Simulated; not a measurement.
How long does PBE-QIDH take for C8H18O3Si?

C8H18O3Si has 30 atoms, and is taken here with a charge of +1 and with spin multiplicity 2. A run at the PBE-QIDH/def2-mTZVP level (300 basis functions) needed 42 s, on 4 threads of an AMD EPYC 9B45 (Zen 5). Every run below took under a minute.

Neighbour distances include: Si–O 1.67 to 1.68 Å, Si–C 1.86 Å, C–O 1.42 to 1.43 Å, C–C 1.35 to 1.52 Å. Single points, computed with an electronic-structure code. Settings: unrestricted; no search from other starts. Hardware for each run: 4 threads of an AMD EPYC 9B45 (Zen 5).

Method      Basis                       Energy (hartree)  Wall time  Notes
PBE-D4      def2-SVP (262 functions)    −829.34137        3.3 s      started from an earlier run
PBE0-D4     def2-SVP (262 functions)    −829.40033        10 s
r²SCANh-D4  def2-SVP (262 functions)    −829.77483        7.5 s      started from an earlier run
PBE-QIDH    def2-mTZVP (300 functions)  −829.70353        42 s       16 frozen orbitals; also forces

No ratio to PBE-D4/def2-SVP is drawn for PBE0-D4/def2-SVP, r²SCANh-D4/def2-SVP or PBE-QIDH/def2-mTZVP, because of different settings or a start from an earlier run.

The PBE-QIDH/def2-mTZVP run was launched with:
    dft run in.yaml --threads 4 --pin off --events-out ev --progress --plain --max-ram 6963MiB

Each time is the wall time of a single run on a host shared with other jobs, which makes it rough. The program was a development build of December 2026, and later builds may differ in speed. Results belong to these settings; their convergence is not shown here.
